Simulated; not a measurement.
# Si4H6O: results and run times by method

Si4H6O has 11 atoms, and is taken here as neutral and with spin multiplicity 1. A run at the r²SCAN-D4/def2-SVP level (116 basis functions) took 1.2 s, on 2 threads of an Intel Xeon 6975P-C (Granite Rapids).

Neighbour distances: Si–Si 2.29 Å, Si–O 1.63 Å, Si–H 1.48 Å. Single points, run with an electronic-structure code. Each one ran with 2 threads of an Intel Xeon 6975P-C (Granite Rapids).

| Method | Basis | Energy (hartree) | HOMO–LUMO gap (eV) | Wall time | Notes |
| --- | --- | --- | --- | --- | --- |
| r²SCAN-D4 | def2-SVP (116 functions) | −1236.17277 | 1.94 | 1.2 s | no search from other starts |
| HF | STO-3G (47 functions) | −1219.69846 | – | 0.18 s |  |

No cost ratio is given, since the runs differ in settings.

The r²SCAN-D4/def2-SVP run was launched with `dft run input.yaml --threads 2 --pin off --max-ram 4350MiB --events-out events.jsonl --progress --plain --runs-dir runs`.

Each time is the wall time of a single run on a host shared with other jobs, which makes it rough. The program was a development build of December 2026, and later builds may differ in speed. Unless noted, its times include a search for a lower state from other starts. Results belong to these settings; their convergence is not shown here.
